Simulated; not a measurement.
# AlN2H7S: results and run times by method

AlN2H7S has 11 atoms, and is taken here as neutral and with spin multiplicity 1. A geometry optimisation at the B3LYP-D4/6-31G* level (82 basis functions) finished in 27 s, on 2 threads of an Intel Xeon 6975P-C (Granite Rapids).

Neighbour distances at the start include: Al–S 2.25 Å, Al–N 1.77 to 1.78 Å, S–H 1.35 Å, N–H 1.01 Å. No bond of normal length joins AlN2H5S and H2, which come within 2.59 Å. Geometry optimisation, computed with an electronic-structure code. Settings: 6-31G* (82 functions); unrestricted. B3LYP-D4 took 27 s on 2 threads of an Intel Xeon 6975P-C (Granite Rapids). Result: energy −754.43323 hartree, dipole 2.63 D.

Neighbour distances at the start include: Al–S 2.24 Å, Al–N 1.76 to 1.77 Å, S–H 1.37 Å, N–H 1.02 to 1.03 Å. No bond of normal length joins AlN2H5S and H2, which come within 2.45 Å. Geometry optimisation, run with an electronic-structure code. Settings: def2-SVP (99 functions). LDA took 14 s on 2 threads of an Arm Neoverse V1. Result: energy −750.75000 hartree, dipole 2.32 D.

The B3LYP-D4/6-31G* run was launched with `dft run input.yaml --threads 2 --pin off --max-ram 3072MiB --backend cpu --events-out ev --progress --plain --runs-dir out`.

Each time is the wall time of a single run on a shared host, where other jobs can slow it. The times of the program are those of a development build of December 2026. Unless noted, its times include a search for a lower state from other starts. The results hold for the settings shown, and need not be converged.
